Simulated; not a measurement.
# Timings for C8H11S: PBE and PBE0

C8H11S (SMILES C[S+](C)c1ccccc1) has 20 atoms, and is taken here with a charge of +1 and with spin multiplicity 3, which need not be its ground state. A run at the PBE0-D4/def2-TZVP level (351 basis functions) took 58 s, on 4 threads of an Intel Xeon Platinum 8259CL (Cascade Lake). Every run below took under a minute.

Neighbour distances: C–S 1.79 to 1.82 Å, C–C 1.39 to 1.40 Å, C–H 1.09 to 1.10 Å. Single points, computed with an electronic-structure code. Settings: def2-TZVP (351 functions); unrestricted; no search from other starts. Hardware for each run: 4 threads of an Intel Xeon Platinum 8259CL (Cascade Lake).
- PBE-D4 (started from an earlier run): 17 s; energy −708.82165 hartree
- PBE0-D4: 58 s; energy −708.88948 hartree

No ratio is drawn from the two times, since the runs differ in settings.

The PBE0-D4 run was launched with `dft run in.yaml --threads 4 --pin off --events-out ev --progress --plain --max-ram 4787MiB`.

Each time is the wall time of a single run on a host shared with other jobs, which makes it rough. The program was a development build of December 2026, and later builds may differ in speed. Results belong to these settings; their convergence is not shown here.
